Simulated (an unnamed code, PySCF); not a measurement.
C6H5B2F at 4 levels of theory: results, times and hardware

C6H5B2F (SMILES C#CB1C=CBC=C1F) has 14 atoms, and is taken here as neutral and with spin multiplicity 1. A run at the CCSD(T)/def2-SVP level (151 basis functions) needed 41 s in the unnamed code, on 4 threads of an Arm Neoverse V1.

Neighbour distances include: C–F 1.34 Å, C–C 1.22 to 1.36 Å, B–C 1.51 to 1.58 Å, C–H 1.08 to 1.10 Å. Single points, computed with the unnamed code. Hardware for each run: 4 threads of an Arm Neoverse V1.

Method   Basis                       Energy (hartree)  Correlation energy (hartree)  Wall time  Notes
MP2      def2-TZVPP (349 functions)  −380.32860        −1.33635                      11 s       9 frozen orbitals
CCSD(T)  def2-SVP (151 functions)    −379.74756        −1.18760                      41 s       9 frozen orbitals

No cost ratio is given, since the runs differ in settings.

Another geometry was used too. Neighbour distances include: C–F 1.36 Å, C–C 1.21 to 1.35 Å, B–C 1.50 to 1.57 Å, C–H 1.05 to 1.09 Å. NMR calculation with field gradients and a triplet excitation, computed with PySCF 2.14.0 (with in-house routines). Settings: pcSseg-1 (178 functions); density fitting; PBE0. Result: mean C shielding 37.8 ppm, mean H shielding 25.13 ppm, HOMO–LUMO gap 3.79 eV.

Neighbour distances include: C–F 1.36 Å, C–C 1.21 to 1.35 Å, B–C 1.50 to 1.57 Å, C–H 1.05 to 1.09 Å. Single point, run with the unnamed code. Settings: def2-SVP (151 functions); no search from other starts. r²SCAN-D4 took 2.0 s on 4 threads of an Arm Neoverse V1. Result: energy −380.59047 hartree.

The CCSD(T)/def2-SVP run was launched with:
    dft run input.yaml --threads 4 --pin off --max-ram 7830MiB --events-out events.jsonl --progress --plain --runs-dir runs

Each time is the wall time of a single run on a host shared with other jobs, which makes it rough. The unnamed code was a development build of December 2026, and later builds may differ in speed. Unless noted, its times include a search for a lower state from other starts. Results belong to these settings; their convergence is not shown here.
